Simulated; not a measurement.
# Timings for InH3OCl: PBE, CCSD(T) and more

InH3OCl has 6 atoms, and is taken here with a charge of +1 and with spin multiplicity 1. A run at the CCSD(T)/def2-TZVPP level (165 basis functions) finished in 45 s, on 2 threads of an Arm Neoverse V2.

Neighbour distances: In–O 2.32 Å, O–Cl 1.69 Å, In–H 1.67 Å, O–H 0.97 Å. Single points, computed with an electronic-structure code. Settings: def2-TZVPP (165 functions); core potential. Hardware for each run: 2 threads of an Arm Neoverse V2.
- PBE-D4: 1.6 s; energy −726.80906 hartree
- r²SCAN-D4: 3.4 s; energy −727.07205 hartree
- B3LYP-D4: 2.6 s; energy −727.16298 hartree
- PBE0-D4: 2.3 s; energy −726.83984 hartree, HOMO–LUMO gap 6.07 eV
- ωB97M-V: 8.0 s; energy −726.96793 hartree
- CCSD(T) (10 frozen orbitals): 45 s; energy −725.80836 hartree, correlation energy −0.76129 hartree

On like hardware and at like settings, r²SCAN-D4 took about 2.1 times as long as PBE-D4, ωB97M-V about 5.0 times and CCSD(T) about 28 times.

The CCSD(T) run was launched with `dft run in.yaml --threads 2 --pin off --events-out ev --progress --plain --max-ram 4352MiB`.

Each time is the wall time of a single run on a shared host, where other jobs can slow it. The program was a development build of December 2026, and later builds may differ in speed. Unless noted, its times include a search for a lower state from other starts. The results hold for the settings shown, and need not be converged.
